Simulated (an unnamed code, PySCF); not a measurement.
# The cost of calculations on C3H10BNSi2

C3H10BNSi2 (SMILES BN[SiH]1C=CC[SiH2]1) has 17 atoms, and is taken here as neutral and with spin multiplicity 1. A run at the CCSD(T)/def2-SVP level (156 basis functions) finished in 36 s in the unnamed code, on 4 threads of an Arm Neoverse V1.

Neighbour distances include: Si–Si 2.34 Å, Si–N 1.79 Å, Si–C 1.88 to 1.92 Å, C–C 1.36 to 1.51 Å. Single points, computed with the unnamed code. Hardware for each run: 4 threads of an Arm Neoverse V1.

| Method | Basis | Energy (hartree) | Correlation energy (hartree) | Wall time | Notes |
| --- | --- | --- | --- | --- | --- |
| MP2 | def2-TZVPP (379 functions) | −777.60376 | −1.04102 | 14 s | 15 frozen orbitals |
| CCSD(T) | def2-SVP (156 functions) | −777.09977 | −0.96176 | 36 s | 15 frozen orbitals |

No ratio is drawn from the two times, since the runs differ in settings.

Another geometry was used too. Neighbour distances include: Si–Si 2.31 Å, Si–N 1.75 Å, Si–C 1.89 to 1.92 Å, B–N 1.39 Å. NMR calculation with field gradients, computed with PySCF 2.14.0 (with in-house routines). Settings: pcSseg-1 (183 functions); density fitting; PBE0. Result: mean C shielding 79.4 ppm, mean H shielding 27.08 ppm, HOMO–LUMO gap 6.91 eV.

Another geometry was used too. Neighbour distances include: Si–Si 2.31 Å, Si–N 1.75 Å, Si–C 1.89 to 1.92 Å, C–C 1.33 to 1.50 Å. Single point, computed with the unnamed code. Settings: def2-SVP (156 functions); no search from other starts. r²SCAN-D4 took 2.5 s on 4 threads of an Arm Neoverse V1. Result: energy −778.45245 hartree.

The CCSD(T)/def2-SVP run was launched with `dft run input.yaml --threads 4 --pin off --max-ram 7830MiB --events-out events.jsonl --progress --plain --runs-dir runs`.

Times are wall-clock times, each measured once on a host shared with other jobs, which makes it rough. The times of the unnamed code are those of a development build of December 2026. Unless noted, its times include a search for a lower state from other starts. Results belong to these settings; their convergence is not shown here.
